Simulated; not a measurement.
What PBE and r²SCAN cost for SrMgTa3Sb

The system is a crystal of composition SrMgTa3Sb. A run at the r²SCAN level (6 atoms, 8×8×4 k mesh) needed 27 s, on 1 thread of an Intel Xeon 6975P-C (Granite Rapids). Every run below took under a minute.

Starting cell: 6 atoms, space group P4mm, edges of 3.993, 3.993 and 9.499 Å, angles of 90°, 25.24 Å³ per atom. Relaxation of cell and atoms, run with an electronic-structure code. Settings: plane waves to 420 eV with PAW; a 4×4×2 k mesh; no spin polarisation. PBE took 40 s on 1 thread of an Intel Xeon 6975P-C (Granite Rapids). Result: relaxed volume 33.40 Å³/atom, no gap.

Another cell: 6 atoms, space group P4mm, edges of 4.149, 4.149 and 9.476 Å, angles of 90°, 27.19 Å³ per atom. Single point with forces and stress, run with an electronic-structure code. Settings: plane waves to 500 eV with PAW; an 8×8×4 k mesh; no spin polarisation. r²SCAN took 27 s on 1 thread of an Intel Xeon 6975P-C (Granite Rapids). Result: no gap, pressure −1.1 GPa, largest force 0.170 eV/Å.

The r²SCAN run was launched with:
    dft run input.yaml --threads 1 --pin off --max-ram 2560MiB --backend cpu --events-out ev --progress --plain --runs-dir out

Each time is the wall time of a single run on a shared host, where other jobs can slow it. The program was a development build of December 2026, and later builds may differ in speed. Results belong to these settings; their convergence is not shown here.
